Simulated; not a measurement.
# Sn3TeBr at 2 levels of theory: results, times and hardware

The system is a crystal of composition Sn3TeBr. A run at the r²SCAN level (10 atoms, 8×8×2 k mesh) took 1.8 min, on 1 thread of an Intel Xeon Platinum 8259CL (Cascade Lake). Every run below took under five minutes.

Cell: 10 atoms, space group P4/nmm, edges of 4.383, 4.383 and 16.524 Å, angles of 90°, 31.74 Å³ per atom. Single points with forces and stress, run with an electronic-structure code. Settings: no spin polarisation. Hardware for each run: 1 thread of an Intel Xeon Platinum 8259CL (Cascade Lake).

| Method | Basis | k mesh | Gap (eV) | Pressure (GPa) | Largest force (eV/Å) | Wall time |
| --- | --- | --- | --- | --- | --- | --- |
| PBE | PAW, 420 eV | 6×6×2 | none | 0.1 | 0.031 | 35 s |
| r²SCAN | PAW, 500 eV | 8×8×2 | none | −1.0 | 0.165 | 1.8 min |

No ratio is drawn from the two times, since the runs differ in settings.

The r²SCAN run was launched with `dft run input.yaml --threads 1 --pin off --max-ram 2560MiB --backend cpu --events-out ev --progress --plain --runs-dir out`.

Each time is the wall time of a single run on a host shared with other jobs, which makes it rough. The times of the program are those of a development build of December 2026. The results hold for the settings shown, and need not be converged.
